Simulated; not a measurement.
# What HF and r²SCAN cost for CuSi2H5

CuSi2H5 has 8 atoms, and is taken here as neutral and with spin multiplicity 1. A run at the r²SCAN-D4/def2-SVP level (92 basis functions) finished in 2.3 s, on 1 thread of an Intel Xeon Platinum 8375C (Ice Lake). Every run below took under ten seconds.

Neighbour distances: Cu–Si 2.34 Å, Si–Si 2.34 Å, Cu–H 1.57 Å, Si–H 1.47 to 1.51 Å. Single points, computed with an electronic-structure code. Hardware for each run: 1 thread of an Intel Xeon Platinum 8375C (Ice Lake).

| Method | Basis | Energy (hartree) | HOMO–LUMO gap (eV) | Wall time | Notes |
| --- | --- | --- | --- | --- | --- |
| r²SCAN-D4 | def2-SVP (92 functions) | −2221.92249 | 0.30 | 2.3 s | no search from other starts |
| HF | STO-3G (41 functions) | −2194.27520 | – | 3.0 s |  |

No ratio is drawn from the two times, since the runs differ in settings.

The r²SCAN-D4/def2-SVP run was launched with `dft run input.yaml --threads 1 --pin off --max-ram 2610MiB --events-out events.jsonl --progress --plain --runs-dir runs`.

Times are wall-clock times, each measured once on a host shared with other jobs, which makes it rough. The program was a development build of December 2026, and later builds may differ in speed. Unless noted, its times include a search for a lower state from other starts. The results hold for the settings shown, and need not be converged.
